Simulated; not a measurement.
# How long does r²SCAN take for Zr3TiC4?

The system is a crystal of composition Zr3TiC4. A run at the r²SCAN level (8 atoms, 12×12×4 k mesh) needed 52 s, on 4 threads of an Arm Neoverse V1. Every run below took under a minute.

Cell: 8 atoms, space group P4/mmm, edges of 3.280, 3.280 and 9.233 Å, angles of 90°, 12.41 Å³ per atom. Single points with forces and stress, computed with an electronic-structure code. Settings: no spin polarisation. Each one ran with 4 threads of an Arm Neoverse V1.

| Method | Basis | k mesh | Gap (eV) | Pressure (GPa) | Largest force (eV/Å) | Wall time | Notes |
| --- | --- | --- | --- | --- | --- | --- | --- |
| PBE | PAW, 420 eV | 6×6×4 | none | 0.0 | 0.032 | 1.9 s |  |
| r²SCAN | PAW, 500 eV | 12×12×4 | none | 0.1 | 0.052 | 52 s | also bands on a path, DOS, Bader charges, populations and fields on a grid |

No ratio is drawn from the two times, since the runs differ in settings.

The r²SCAN run was launched with `dft run input.yaml --threads 4 --pin off --max-ram 8192MiB --backend cpu --events-out ev --progress --plain --runs-dir out`.

Each time is the wall time of a single run on a shared host, where other jobs can slow it. The times of the program are those of a development build of December 2026. The results hold for the settings shown, and need not be converged.
